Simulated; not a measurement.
# What PBE and HSE06 cost for Ga64O94

The system is a supercell of composition Ga64O94 with a charge of +3 per cell. A run at the HSE06 level (158 atoms, 1×1×1 k mesh) needed 2.1 min, on one NVIDIA H100 GPU and 4 threads of an AMD EPYC 7R13 (Zen 3), building on an earlier run. Every run below took under five minutes.

Cell: 158 atoms, edges of 12.456, 12.333 and 11.754 Å, angles of 90°, 103.7° and 90°, 11.10 Å³ per atom. Single points with forces, run with an electronic-structure code. Settings: a 1×1×1 k mesh; spin-polarised; total moment held. Hardware for each run: one NVIDIA H100 GPU and 4 threads of an AMD EPYC 7R13 (Zen 3).
- PBE (plane waves to 420 eV with PAW (an earlier set); started from an earlier run): 7.7 s; gap 0.59 eV, largest force 0.031 eV/Å, net moment 1.00 μB
- r²SCAN (plane waves to 500 eV with PAW (an earlier set)): 15 s; gap 1.05 eV, largest force 0.273 eV/Å, net moment 1.00 μB
- HSE06 (plane waves to 420 eV with PAW (an earlier set); started from an earlier run; also populations, field gradients and analysis of states): 2.1 min; gap 1.62 eV, largest force 0.383 eV/Å, net moment 1.00 μB

No ratio to PBE is drawn for r²SCAN or HSE06, since the runs differ in settings. From PBE to HSE06 the gap goes from 0.59 to 1.62 eV.

Times are wall-clock times, each measured once on a shared host, where other jobs can slow it. Other jobs may have used the GPU too. The times of the program are those of a development build of December 2026. With spin, its times can include a search for a lower state. Gaps lie between the cell's highest filled and lowest empty level on the k mesh. The results hold for the settings shown, and need not be converged.
